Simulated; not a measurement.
# CsCuO: results and run times by method

The system is a crystal of composition CsCuO. A run at the HSE06 level (6 atoms, 4×4×4 k mesh) needed 79 s, on one NVIDIA H100 GPU and 2 threads of an AMD EPYC 7R13 (Zen 3). Every run below took under five minutes.

Cell: 6 atoms, space group Cmcm, edges of 4.989, 6.051 and 6.051 Å, angles of 121°, 90° and 90°, 26.11 Å³ per atom. Single points with forces, stress and bands on a path, computed with an electronic-structure code. Settings: no spin polarisation.

| Method | Basis | k mesh | Gap (eV) | Pressure (GPa) | Largest force (eV/Å) | Wall time | Hardware |
| --- | --- | --- | --- | --- | --- | --- | --- |
| PBE | PAW, 420 eV | 6×6×6 | 1.14 | 1.7 | 0.424 | 11 s | 2 threads, AMD EPYC 7R13 (Zen 3) |
| r²SCAN | PAW, 500 eV | 6×6×6 | 1.32 | 0.0 | 0.005 | 16 s | 2 threads, AMD EPYC 7R13 (Zen 3) |
| HF | PAW, 420 eV | 4×4×4 | 8.88 | 3.8 | 0.419 | 1.9 min | 1 × NVIDIA H100 + 2 threads, AMD EPYC 7R13 (Zen 3) |
| HSE06 | PAW, 420 eV | 4×4×4 | 2.28 | 0.8 | 0.075 | 79 s | 1 × NVIDIA H100 + 2 threads, AMD EPYC 7R13 (Zen 3) |
| PBE0 | PAW, 420 eV | 4×4×4 | 3.00 | 0.7 | 0.072 | 1.9 min | 1 × NVIDIA H100 + 2 threads, AMD EPYC 7R13 (Zen 3) |

No ratio to PBE is drawn for r²SCAN, HSE06 or PBE0, since the runs differ in hardware or settings.

Starting cell: 6 atoms, space group Cmcm, edges of 5.113, 6.138 and 6.138 Å, angles of 121.4°, 90° and 90°, 27.40 Å³ per atom. Relaxations of cell and atoms, computed with an electronic-structure code. Settings: a 4×4×4 k mesh; no spin polarisation. Each one ran with 2 threads of an AMD EPYC 7R13 (Zen 3).

| Method | Basis | Relaxed volume (Å³/atom) | Gap (eV) | Wall time | Notes |
| --- | --- | --- | --- | --- | --- |
| PBEsol | PAW, 420 eV | 25.39 | 1.14 | 29 s |  |
| r²SCAN | PAW, 500 eV | 26.11 | 1.34 | 50 s | also fields on a grid |

No cost ratio is given, since the runs differ in settings.

The r²SCAN (relaxation) run was launched with `dft run input.yaml --threads 2 --pin off --max-ram 20275MiB --backend cpu --events-out ev --progress --plain --runs-dir out`.

Each time is the wall time of a single run on a host shared with other jobs, which makes it rough. Other jobs may have used the GPU too. The times of the program are those of a development build of December 2026. Gaps are read on the k mesh, which can miss the band edges. The results hold for the settings shown, and need not be converged.
